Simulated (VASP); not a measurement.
# Na3SbTe3: results and run times by method

The system is a periodic cell of composition Na3SbTe3. A run at the r²SCAN level (28 atoms, 3×3×3 k mesh) took 37 min in VASP, with 1 MPI rank on an AMD EPYC (Zen 5).

Cell: 28 atoms, space group P2_13, edges of 9.678 Å, angles of 90°, 32.38 Å³ per atom. Single points with forces and stress, computed with VASP 6.6.1. Settings: plane waves to 520 eV with PAW (Na_pv, Sb, Te); a 3×3×3 k mesh; no spin polarisation.
- PBE: 7.5 min with 1 MPI rank on an AMD EPYC 7R13 (Zen 3); gap 1.50 eV, pressure 0.1 GPa, largest force 0.049 eV/Å
- r²SCAN (also field gradients): 37 min with 1 MPI rank on an AMD EPYC (Zen 5); gap 1.77 eV, pressure −0.6 GPa, largest force 0.237 eV/Å

No cost ratio is given, since the runs differ in hardware and settings. From PBE to r²SCAN the gap goes from 1.50 to 1.77 eV. The time of r²SCAN includes a first step with PBE, which took 6.4 min.

Each step of the r²SCAN run was launched with `mpirun -np 1 vasp_std > vasp.out`.

Times are wall-clock times, each measured once on a host shared with other jobs, which makes it rough. Gaps are read on the k mesh, which can miss the band edges. The results hold for the settings shown, and need not be converged.
